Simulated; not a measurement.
# Timings for C3H8GeO2: HF and r²SCAN

C3H8GeO2 (SMILES C=C(OC)[O][GeH3]) has 14 atoms, and is taken here as neutral and with spin multiplicity 1. A run at the r²SCAN-D4/def2-SVP level (142 basis functions) needed 1.7 s, on 4 threads of an Arm Neoverse V2.

Neighbour distances include: Ge–O 1.79 Å, C–O 1.34 to 1.41 Å, C–C 1.32 Å, Ge–H 1.49 to 1.50 Å. Single points, computed with an electronic-structure code. Hardware for each run: 4 threads of an Arm Neoverse V2.

| Method | Basis | Energy (hartree) | Wall time | Notes |
| --- | --- | --- | --- | --- |
| r²SCAN-D4 | def2-SVP (142 functions) | −2345.94241 | 1.7 s | no search from other starts |
| HF | STO-3G (51 functions) | −2316.31039 | 0.20 s |  |

No cost ratio is given, since the runs differ in settings.

The r²SCAN-D4/def2-SVP run was launched with `dft run input.yaml --threads 4 --pin off --max-ram 7830MiB --events-out events.jsonl --progress --plain --runs-dir runs`.

Each time is the wall time of a single run on a host shared with other jobs, which makes it rough. The program was a development build of December 2026, and later builds may differ in speed. Unless noted, its times include a search for a lower state from other starts. Results belong to these settings; their convergence is not shown here.
